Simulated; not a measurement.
# How long does r²SCAN take for Ta3W2?

The system is a crystal of composition Ta3W2. A run at the r²SCAN level (5 atoms, 16×16×16 k mesh) took 83 s, on 4 threads of an Intel Xeon at 2.7 GHz.

Cell: 5 atoms, space group I4/mmm, edges of 8.474 Å, angles of 157.8°, 157.8° and 31.5°, 17.29 Å³ per atom. Single points with forces, stress, bands on a path, DOS, Bader charges and populations, run with an electronic-structure code. Settings: a 16×16×16 k mesh; no spin polarisation. Each one ran with 4 threads of an Intel Xeon at 2.7 GHz.
- PBE (plane waves to 420 eV with PAW; also fields on a grid): 61 s; no gap, pressure 0.0 GPa, largest force 0.002 eV/Å
- r²SCAN (plane waves to 500 eV with PAW): 83 s; no gap, pressure −3.4 GPa, largest force 0.116 eV/Å

No cost ratio is given, since the runs differ in settings.

The r²SCAN run was launched with `dft run input.yaml --threads 4 --pin off --max-ram 8192MiB --backend cpu --events-out ev --progress --plain --runs-dir out`.

Times are wall-clock times, each measured once on a host shared with other jobs, which makes it rough. The times of the program are those of a development build of December 2026. Results belong to these settings; their convergence is not shown here.
